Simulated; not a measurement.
# CH4SiTe at 3 levels of theory: results, times and hardware

CH4SiTe (SMILES C[Si]#[TeH]) has 7 atoms, and is taken here as neutral and with spin multiplicity 1. A run at the CCSD(T)/def2-TZVP level (142 basis functions) took 72 s, on 1 thread of an Intel Xeon at 2.5 GHz (Skylake/Cascade Lake).

Neighbour distances: Si–Te 2.52 Å, Si–C 1.93 Å, Te–H 1.66 Å, C–H 1.09 Å. Single points, computed with an electronic-structure code. Each run used 1 thread of an Intel Xeon at 2.5 GHz (Skylake/Cascade Lake).

| Method | Basis | Energy (hartree) | Wall time | Notes |
| --- | --- | --- | --- | --- |
| r²SCAN-D4 | def2-SVP (78 functions) | −597.92984 | 3.3 s | no search from other starts; core potential |
| HF | STO-3G (45 functions) | −6872.45542 | 1.3 s |  |

No cost ratio is given, since the runs differ in settings.

Another geometry was used too. Neighbour distances: Si–Te 2.52 Å, Si–C 1.93 Å, Te–H 1.69 Å, C–H 1.11 Å. Single point, computed with an electronic-structure code. Settings: def2-TZVP (142 functions); core potential. CCSD(T) (10 frozen orbitals) took 72 s on 1 thread of an Intel Xeon at 2.5 GHz (Skylake/Cascade Lake). Result: energy −596.90240 hartree, correlation energy −0.76991 hartree.

The CCSD(T)/def2-TZVP run was launched with `dft run input.yaml --threads 1 --pin off --max-ram 2610MiB --events-out events.jsonl --progress --plain --runs-dir runs`.

Each time is the wall time of a single run on a shared host, where other jobs can slow it. The program was a development build of December 2026, and later builds may differ in speed. Unless noted, its times include a search for a lower state from other starts. The results hold for the settings shown, and need not be converged.
